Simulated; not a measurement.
# WGa47N48: results and run times by method

The system is a supercell of composition WGa47N48 with a charge of −1 per cell. A run at the HSE06 level (96 atoms, 1×1×1 shifted k mesh) needed 85 s, on one NVIDIA GB200 GPU and 8 threads of an Arm Neoverse V2. Every run below took under five minutes.

Cell: 96 atoms, edges of 9.548, 11.025 and 10.371 Å, angles of 90°, 11.37 Å³ per atom. Single point with forces, populations and analysis of states, run with an electronic-structure code. Settings: plane waves to 420 eV with PAW; a 1×1×1 shifted k mesh; spin-polarised; symmetry off. HSE06 took 85 s on one NVIDIA GB200 GPU and 8 threads of an Arm Neoverse V2. Result: gap 0.67 eV, largest force 0.339 eV/Å, net moment 2.00 μB.

At one k point in this cell, the results of HSE06 may be off.

Starting cell: 96 atoms, edges of 9.548, 11.025 and 10.371 Å, angles of 90°, 11.37 Å³ per atom. Its atoms' positions may differ from those above. Relaxation of the atoms, run with an electronic-structure code. Further output: populations. Settings: plane waves to 420 eV with PAW; a 1×1×1 shifted k mesh; no spin polarisation; symmetry off. PBEsol took 16 s on one NVIDIA GB300 GPU and 8 threads of an Arm Neoverse V2. Result: gap 0.09 eV.

The HSE06 run was launched with `dft run in.yaml --threads 8 --pin off --max-ram 118750MiB --runs-dir r --events-out ev --progress --plain --backend cuda --devices 0, --max-vram 170GiB`.

Each time is the wall time of a single run on a shared host, where other jobs can slow it. Other jobs may have used the GPU too. The times of the program are those of a development build of December 2026. With spin, its times can include a search for a lower state. Gaps lie between the cell's highest filled and lowest empty level on the k mesh. Results belong to these settings; their convergence is not shown here.
